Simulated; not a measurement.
# Mo4Si2 at 6 levels of theory: results, times and hardware

Mo4Si2 has 6 atoms, and is taken here with a charge of +1 and with spin multiplicity 2. A run at the MP2/def2-TZVP level (234 basis functions) took 21 s, on 4 threads of an Intel Xeon Platinum 8259CL (Cascade Lake), building on an earlier run. Every run below took under five minutes.

Neighbour distances: Mo–Mo 2.24 to 2.70 Å, Mo–Si 2.30 to 2.59 Å. Single points, computed with an electronic-structure code. Settings: def2-TZVP (234 functions); unrestricted; no search from other starts; core potential; started from an earlier run. Hardware for each run: 4 threads of an Intel Xeon Platinum 8259CL (Cascade Lake).

| Method | Energy (hartree) | Correlation energy (hartree) | Wall time | Notes |
| --- | --- | --- | --- | --- |
| PBE-D4 | −851.44860 | – | 14 s | also forces |
| revPBE-D4 | −851.74572 | – | 10 s |  |
| r²SCAN-D4 | −851.65024 | – | 53 s |  |
| PBE0-D4 | −851.24448 | – | 54 s |  |
| ωB97M-V | −851.03293 | – | 1.7 min |  |
| MP2 | −849.33399 | −1.74911 | 21 s | 10 frozen orbitals |

No ratio to PBE-D4 is drawn for the higher levels, since the runs differ in settings. ⟨S²⟩ of the unrestricted determinant reaches 8.40, against 0.75 for a pure spin state.

The MP2 run was launched with `dft run in.yaml --threads 4 --pin off --events-out ev --progress --plain --max-ram 4787MiB`.

Times are wall-clock times, each measured once on a host shared with other jobs, which makes it rough. The program was a development build of December 2026, and later builds may differ in speed. Results belong to these settings; their convergence is not shown here.
